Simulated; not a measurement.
# The cost of calculations on C3H5Te

C3H5Te has 9 atoms, and is taken here with a charge of +1 and with spin multiplicity 1. A run at the ωB97X-V/ANO-RCC-VTZP level (228 basis functions) needed 4.1 min, on 4 threads of an Arm Neoverse V2.

Neighbour distances: C–Te 2.16 Å, C–C 1.33 to 1.48 Å, C–H 1.08 to 1.09 Å. Single point, computed with an electronic-structure code. Settings: def2-SVPD (135 functions); core potential. revPBE-D4 took 2.6 s on 4 threads of an Arm Neoverse V2. Result: energy −384.92274 hartree.

Another geometry was used too. Neighbour distances: C–Te 2.43 Å, C–C 1.19 to 1.39 Å, C–H 0.96 to 1.19 Å. No bond of normal length joins C3H4Te and H, which come within 1.36 Å. The geometry need not be a minimum. Single point with forces, computed with an electronic-structure code. Settings: ANO-RCC-VTZP (228 functions). ωB97X-V took 4.1 min on 4 threads of an Arm Neoverse V2. Result: energy −6910.11696 hartree.

The ωB97X-V/ANO-RCC-VTZP run was launched with `dft run in.yaml --threads 4 --pin off --events-out ev --progress --plain --max-ram 10444MiB`.

Each time is the wall time of a single run on a host shared with other jobs, which makes it rough. The times of the program are those of a development build of December 2026. Unless noted, its times include a search for a lower state from other starts. Results belong to these settings; their convergence is not shown here.
